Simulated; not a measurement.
# SnNH5Te at 11 levels of theory: results, times and hardware

SnNH5Te (SMILES [NH2][SnH2][TeH]) has 8 atoms, and is taken here as neutral and with spin multiplicity 1. A run at the CCSD(T)/def2-TZVPP level (201 basis functions) took 76 s, on 4 threads of an Intel Xeon Platinum 8488C (Sapphire Rapids). Every run below took under five minutes.

Neighbour distances include: Sn–Te 2.72 Å, Sn–N 2.03 Å, Te–H 1.66 Å, Sn–H 1.71 to 1.72 Å. Single points, run with an electronic-structure code. Settings: core potential. Hardware for each run: 4 threads of an Intel Xeon Platinum 8488C (Sapphire Rapids).

| Method | Basis | Energy (hartree) | Correlation energy (hartree) | HOMO–LUMO gap (eV) | Dipole (D) | Wall time | Notes |
| --- | --- | --- | --- | --- | --- | --- | --- |
| LDA | def2-TZVPP (201 functions) | −538.91232 | – | 3.61 | – | 0.85 s |  |
| BLYP-D4 | def2-TZVPP (201 functions) | −540.00424 | – | 3.58 | – | 1.4 s |  |
| B97M-V | def2-TZVPP (201 functions) | −540.10819 | – | 4.21 | – | 4.2 s |  |
| r²SCAN-D4 | def2-TZVPP (201 functions) | −540.27987 | – | 4.16 | 1.53 | 2.6 s | also forces |
| HSE06-D4 | def2-TZVPP (201 functions) | −540.07352 | – | 4.77 | – | 2.2 s |  |
| PBE0-D4 | def2-TZVPP (201 functions) | −540.08054 | – | 5.52 | – | 1.9 s |  |
| ωB97X-V | def2-TZVPP (201 functions) | −540.07362 | – | 9.63 | – | 4.5 s |  |
| PBE-QIDH | def2-TZVPP (201 functions) | −539.70966 | – | – | – | 4.4 s | 9 frozen orbitals |
| MP2 | def2-QZVPP (371 functions) | −539.17145 | −1.40863 | – | – | 11 s | 9 frozen orbitals |
| RPA@PBE | def2-TZVPP (201 functions) | −539.15298 | −1.44432 | – | – | 4.7 s | 9 frozen orbitals |
| CCSD(T) | def2-TZVPP (201 functions) | −538.79580 | −1.03994 | – | – | 76 s | 9 frozen orbitals |

On like hardware and at like settings, PBE-QIDH/def2-TZVPP took about 3.3 times as long as BLYP-D4/def2-TZVPP, RPA@PBE/def2-TZVPP about 3.5 times and CCSD(T)/def2-TZVPP about 56 times. No ratio to BLYP-D4/def2-TZVPP is drawn for r²SCAN-D4/def2-TZVPP or MP2/def2-QZVPP, since the runs differ in settings.

The CCSD(T)/def2-TZVPP run was launched with `dft run in.yaml --threads 4 --pin off --events-out ev --progress --plain --max-ram 10444MiB`.

Each time is the wall time of a single run on a shared host, where other jobs can slow it. The times of the program are those of a development build of December 2026. Unless noted, its times include a search for a lower state from other starts. The results hold for the settings shown, and need not be converged.
